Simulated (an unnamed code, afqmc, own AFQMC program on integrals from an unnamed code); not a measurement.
# How long does CCSD(T) take for VNH3O2Cl?

VNH3O2Cl (SMILES [NH]=[V]([OH])([OH])[Cl]) has 8 atoms, and is taken here as neutral and with spin multiplicity 1. A run at the CCSD(T)/def2-TZVPP level (241 basis functions) took 2.3 min in the unnamed code, on 4 threads of an Intel Xeon Platinum 8488C (Sapphire Rapids).

Neighbour distances include: V–Cl 2.17 Å, V–O 1.76 to 1.77 Å, V–N 1.60 Å, O–H 0.96 to 0.97 Å. Single points, run with the unnamed code. Hardware for each run: 4 threads of an Intel Xeon Platinum 8488C (Sapphire Rapids).

| Method | Basis | Energy (hartree) | Correlation energy (hartree) | HOMO–LUMO gap (eV) | Dipole (D) | Wall time | Notes |
| --- | --- | --- | --- | --- | --- | --- | --- |
| LDA | def2-TZVPP (241 functions) | −1606.37572 | – | 3.50 | – | 1.1 s |  |
| BLYP-D4 | def2-TZVPP (241 functions) | −1611.52227 | – | 3.50 | – | 2.0 s |  |
| B97M-V | def2-TZVPP (241 functions) | −1611.06928 | – | 3.91 | – | 5.5 s |  |
| r²SCAN-D4 | def2-TZVPP (241 functions) | −1611.33699 | – | 3.86 | 2.43 | 3.4 s | also forces |
| HSE06-D4 | def2-TZVPP (241 functions) | −1610.85148 | – | 5.05 | – | 2.8 s |  |
| LC-ωPBE | def2-TZVPP (241 functions) | −1611.00862 | – | 10.82 | – | 2.2 s |  |
| PBE0-D4 | def2-TZVPP (241 functions) | −1610.87636 | – | 5.83 | – | 2.5 s |  |
| B2PLYP | def2-TZVPP (241 functions) | −1611.06574 | – | – | – | 7.0 s | 13 frozen orbitals |
| MP2 | def2-QZVPP (424 functions) | −1610.11579 | −1.66714 | – | – | 46 s | 13 frozen orbitals |
| RPA@PBE | def2-TZVPP (241 functions) | −1610.52604 | −2.23255 | – | – | 4.5 s | 13 frozen orbitals |
| CCSD(T) | def2-TZVPP (241 functions) | −1609.98028 | −1.57099 | – | – | 2.3 min | 13 frozen orbitals |

With matching settings and hardware, B2PLYP/def2-TZVPP took about 6.4 times as long as LDA/def2-TZVPP, RPA@PBE/def2-TZVPP about 4.1 times and CCSD(T)/def2-TZVPP about 130 times. No ratio to LDA/def2-TZVPP is drawn for r²SCAN-D4/def2-TZVPP or MP2/def2-QZVPP, since the runs differ in settings.

Another geometry was used too. Neighbour distances include: V–Cl 2.18 Å, V–O 1.74 to 1.76 Å, V–N 1.59 Å, O–H 0.96 to 0.97 Å. Single points, run with the unnamed code. Hardware for each run: one NVIDIA H100 GPU and 1 thread of an AMD EPYC 7R13 (Zen 3).

| Method | Basis | Energy (hartree) | Correlation energy (hartree) | Wall time | Notes |
| --- | --- | --- | --- | --- | --- |
| PBE | def2-TZVP (193 functions) | −1610.86718 | – | 4.5 s | unrestricted |
| r²SCAN | def2-TZVP (193 functions) | −1611.32663 | – | 4.5 s | unrestricted |
| PBE0 | def2-TZVP (193 functions) | −1610.86218 | – | 6.5 s | unrestricted |
| B2PLYP | def2-TZVP (193 functions) | −1610.94741 | – | 20 s | 17 frozen orbitals; unrestricted |
| CCSD(T) | def2-TZVPP (241 functions) | −1609.66010 | −1.25076 | 7.5 s | 17 frozen orbitals |

No ratio to PBE/def2-TZVP is drawn for the higher levels, because of different settings or searches for a lower state.

The geometry is the same as just above. Single point, computed with afqmc (an in-house AFQMC program). Settings: def2-SVP (106 functions); 32 correlated electrons; integrals made beforehand. AFQMC/CISD (phaseless, with the CISD trial state; statistical error 0.91 millihartree) result: energy −1608.85406 hartree.

The CCSD(T)/def2-TZVPP (CPU) run was launched with `dft run in.yaml --threads 4 --pin off --events-out ev --progress --plain --max-ram 10444MiB`.

Each time is the wall time of a single run on a host shared with other jobs, which makes it rough. Other jobs may have used the GPU too. The times of the unnamed code are those of a development build of December 2026. Unless noted, its times include a search for a lower state from other starts. The results hold for the settings shown, and need not be converged.
